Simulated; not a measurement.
# Timings for C50H32N10: PBE, PBE0 and more

C50H32N10 (SMILES c1ccc(-c2ccc(-c3ccc(-c4ccc(-c5ccc(-c6ccc(-c7ccc(-c8ccc(-c9ccc(-c%10cccnc%10)nc9)nc8)nc7)nc6)nc5)nc4)nc3)nc2)nc1) has 92 atoms, and is taken here as neutral and with spin multiplicity 1. A run at the PBE0-D4/def2-TZVP level (2052 basis functions) took 25 s, on one NVIDIA H100 GPU and 11 threads of an AMD EPYC 7R13 (Zen 3), building on an earlier run. Every run below took under a minute.

Neighbour distances: C–N 1.33 to 1.35 Å, C–C 1.39 to 1.48 Å, C–H 1.10 to 1.11 Å. Single points, run with an electronic-structure code. Settings: no search from other starts; density fitting. Each run used one NVIDIA H100 GPU and 11 threads of an AMD EPYC 7R13 (Zen 3).

| Method | Basis | Energy (hartree) | HOMO–LUMO gap (eV) | Dipole (D) | Wall time | Notes |
| --- | --- | --- | --- | --- | --- | --- |
| PBE-D4 | def2-TZVP (2052 functions) | −2470.12080 | 2.07 | – | 14 s | started from an earlier run |
| r²SCAN-D4 | def2-TZVP (2052 functions) | −2471.68717 | 2.24 | 12.38 | 17 s | started from an earlier run; also forces |
| PBE0-D4 | def2-TZVP (2052 functions) | −2470.22770 | 3.45 | 12.67 | 25 s | started from an earlier run; also forces |
| ωB97M-V | 6-31G (604 functions) | −2470.65595 | – | – | 14 s |  |

No ratio to PBE-D4/def2-TZVP is drawn for r²SCAN-D4/def2-TZVP, PBE0-D4/def2-TZVP or ωB97M-V/6-31G, since the runs differ in settings.

The PBE0-D4/def2-TZVP run was launched with `dft run in.yaml --threads 11 --pin off --events-out ev --progress --plain --max-ram 174080MiB --backend cuda --devices 0, --max-vram 75GiB`.

Each time is the wall time of a single run on a host shared with other jobs, which makes it rough. The times of the program are those of a development build of December 2026. The results hold for the settings shown, and need not be converged.
